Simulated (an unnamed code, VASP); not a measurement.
# Be2TaN3: results and run times by method

The system is a crystal of composition Be2TaN3. A relaxation of cell and atoms at the r²SCAN+rVV10 level (6 atoms, 8×8×8 k mesh) needed 75 min in VASP, with 1 MPI rank on an Intel Xeon.

Starting cell: 6 atoms, space group Cmmm, edges of 6.208, 6.208 and 2.846 Å, angles of 90°, 90° and 150.7°, 8.93 Å³ per atom. Relaxation of cell and atoms, run with VASP 6.6.1. Settings: plane waves to 660 eV with PAW (Be, N, Ta_pv); an 8×8×8 k mesh; no spin polarisation. r²SCAN+rVV10 took 75 min with 1 MPI rank on an Intel Xeon. Result: relaxed volume 9.07 Å³/atom, no gap.

The time of r²SCAN+rVV10 includes a first relaxation with PBE, which took 12 min.

Starting cell: 6 atoms, space group Cmmm, edges of 5.415, 5.415 and 3.136 Å, angles of 90°, 90° and 142.1°, 9.41 Å³ per atom. Relaxation of cell and atoms, run with the unnamed code. Settings: plane waves to 420 eV with PAW; a 6×6×6 k mesh; no spin polarisation; PBEsol. Result: relaxed volume 8.93 Å³/atom, no gap.

Each step of the r²SCAN+rVV10 run was launched with `mpirun -np 1 vasp_std > vasp.out`.

Times are wall-clock times, each measured once on a host shared with other jobs, which makes it rough. Results belong to these settings; their convergence is not shown here.
